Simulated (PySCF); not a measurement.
# C4H12BiI: results and run times by method

C4H12BiI has 18 atoms, and is taken here as neutral and with spin multiplicity 1. A run at the PBE0 level (168 basis functions) took 36 s in PySCF, on 4 threads of an Intel Xeon at 2.5 GHz (Skylake/Cascade Lake), building on an earlier run. Every run below took under a minute.

Neighbour distances: Bi–I 3.14 Å, C–Bi 2.30 to 2.32 Å, C–H 1.10 to 1.11 Å. Single points with forces, computed with PySCF 2.14.0. Settings: Bi def2-SVP with ECP60, C def2-SVP, H def2-SVP, I def2-SVP with ECP28 (168 functions); density fitting; started from an earlier run. Each one ran with 4 threads of an Intel Xeon at 2.5 GHz (Skylake/Cascade Lake).
- PBE: 37 s; energy −671.57402 hartree, HOMO–LUMO gap 1.75 eV, dipole 5.96 D
- revPBE: 37 s; energy −671.86580 hartree, HOMO–LUMO gap 1.76 eV, dipole 5.98 D
- PBE0: 36 s; energy −671.60531 hartree, HOMO–LUMO gap 3.48 eV, dipole 6.39 D
- ωB97X: 53 s; energy −671.82481 hartree, HOMO–LUMO gap 7.20 eV, dipole 6.68 D

No ratio to PBE is drawn for PBE0 or ωB97X, because of a start from an earlier run.

The PBE0 run was launched with `OMP_NUM_THREADS=4 python run.py`.

Times are wall-clock times, each measured once on a shared host, where other jobs can slow it. Results belong to these settings; their convergence is not shown here.
